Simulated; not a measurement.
What PBEsol and r²SCAN cost for CuPO4

The system is a crystal of composition CuPO4. A relaxation of cell and atoms at the r²SCAN+rVV10 level (6 atoms, 6×6×8 k mesh) took 76 s, on 2 threads of an Arm Neoverse V1.

Starting cell: 6 atoms, space group Cmmm, edges of 4.785, 4.785 and 2.604 Å, angles of 90°, 90° and 103.1°, 9.68 Å³ per atom. Relaxation of cell and atoms, computed with an electronic-structure code. Further output: fields on a grid. Settings: plane waves to 500 eV with PAW; a 6×6×8 k mesh; no spin polarisation. r²SCAN+rVV10 took 76 s on 2 threads of an Arm Neoverse V1. Result: relaxed volume 9.26 Å³/atom, no gap.

Starting cell: 6 atoms, space group P1, edges of 4.801, 4.789 and 2.559 Å, angles of 89.9°, 89.6° and 103.7°, 9.53 Å³ per atom. Relaxation of cell and atoms, run with an electronic-structure code. Further output: fields on a grid. Settings: plane waves to 420 eV with PAW; a 4×4×6 k mesh; no spin polarisation. PBEsol took 3.5 min on 2 threads of an Arm Neoverse V1. Result: relaxed volume 10.01 Å³/atom, gap 0.54 eV.

The r²SCAN+rVV10 run was launched with:
    dft run input.yaml --threads 2 --pin off --max-ram 2211MiB --backend cpu --events-out ev --progress --plain --runs-dir out

Times are wall-clock times, each measured once on a shared host, where other jobs can slow it. The times of the program are those of a development build of December 2026. Gaps are read on the k mesh, which can miss the band edges. Results belong to these settings; their convergence is not shown here.
